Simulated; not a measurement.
# C28H26F4O3S: results and run times by method

C28H26F4O3S has 62 atoms, and is taken here as neutral and with spin multiplicity 1. A run at the B2PLYP/def2-SVP level (638 basis functions) needed 10 s, on one NVIDIA H100 GPU and 2 threads of an AMD EPYC 7R13 (Zen 3), building on an earlier run. Every run below took under a minute.

Neighbour distances include: S–O 1.47 to 1.65 Å, C–S 1.91 Å, C–F 1.35 to 1.38 Å, C–O 1.48 Å. Single points, computed with an electronic-structure code. Settings: no search from other starts. Hardware for each run: one NVIDIA H100 GPU and 2 threads of an AMD EPYC 7R13 (Zen 3).

| Method | Basis | Energy (hartree) | HOMO–LUMO gap (eV) | Dipole (D) | Wall time | Notes |
| --- | --- | --- | --- | --- | --- | --- |
| PBE-D4 | def2-SVP (638 functions) | −2102.36421 | 4.22 | 1.79 | 9.0 s | density fitting; started from an earlier run; also forces |
| revPBE-D4 | def2-SVP (638 functions) | −2104.12401 | 4.24 | – | 8.0 s | density fitting; started from an earlier run |
| r²SCAN-D4 | def2-SVP (638 functions) | −2103.52588 | 4.51 | 2.02 | 11 s | density fitting; started from an earlier run; also forces |
| HF | 6-31G (380 functions) | −2094.31710 | 11.51 | – | 8.0 s |  |
| B3LYP-D4 | 6-31G (380 functions) | −2105.28193 | 5.31 | – | 9.6 s |  |
| PBE0-D4 | def2-SVP (638 functions) | −2102.48627 | 6.07 | – | 7.5 s | density fitting; started from an earlier run |
| B2PLYP | def2-SVP (638 functions) | −2102.58210 | – | – | 10 s | 40 frozen orbitals; density fitting; started from an earlier run |

No ratio to PBE-D4/def2-SVP is drawn for the higher levels, because of different settings or a start from an earlier run.

The B2PLYP/def2-SVP run was launched with `dft run in.yaml --threads 2 --pin off --events-out ev --progress --plain --max-ram 32768MiB --backend cuda --devices 0, --max-vram 18GiB`.

Times are wall-clock times, each measured once on a host shared with other jobs, which makes it rough. Other jobs may have used the GPU too. The program was a development build of December 2026, and later builds may differ in speed. The results hold for the settings shown, and need not be converged.
